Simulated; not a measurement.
# What PBE and HSE06 cost for Li16Nb16CO48

The system is a supercell of composition Li16Nb16CO48. A run at the HSE06 level (81 atoms, 1×1×1 k mesh) took 26 s, on one NVIDIA H100 GPU and 5 threads of an AMD EPYC 7R13 (Zen 3). Every run below took under a minute.

Cell: 81 atoms, edges of 11.101 Å, angles of 55.7°, 10.76 Å³ per atom. Single points with forces, computed with an electronic-structure code. Settings: no spin polarisation. Each one ran with one NVIDIA H100 GPU and 5 threads of an AMD EPYC 7R13 (Zen 3).
- PBE (plane waves to 420 eV with PAW (an earlier set); 1×1×1 shifted mesh): 18 s; gap 1.08 eV, largest force 0.156 eV/Å
- r²SCAN (plane waves to 500 eV with PAW (an earlier set); 1×1×1 mesh): 17 s; gap 1.36 eV, largest force 0.510 eV/Å
- HSE06 (plane waves to 420 eV with PAW (an earlier set); 1×1×1 mesh): 26 s; gap 2.29 eV, largest force 0.998 eV/Å

No ratio to PBE is drawn for r²SCAN or HSE06, since the runs differ in settings. A busy host probably lengthened the runs of PBE, r²SCAN and HSE06.

Times are wall-clock times, each measured once on a shared host, where other jobs can slow it. Other jobs may have used the GPU too. The program was a development build of December 2026, and later builds may differ in speed. Gaps lie between the cell's highest filled and lowest empty level on the k mesh. The 1×1×1 mesh is coarse, and a denser one would cost more. Results belong to these settings; their convergence is not shown here.
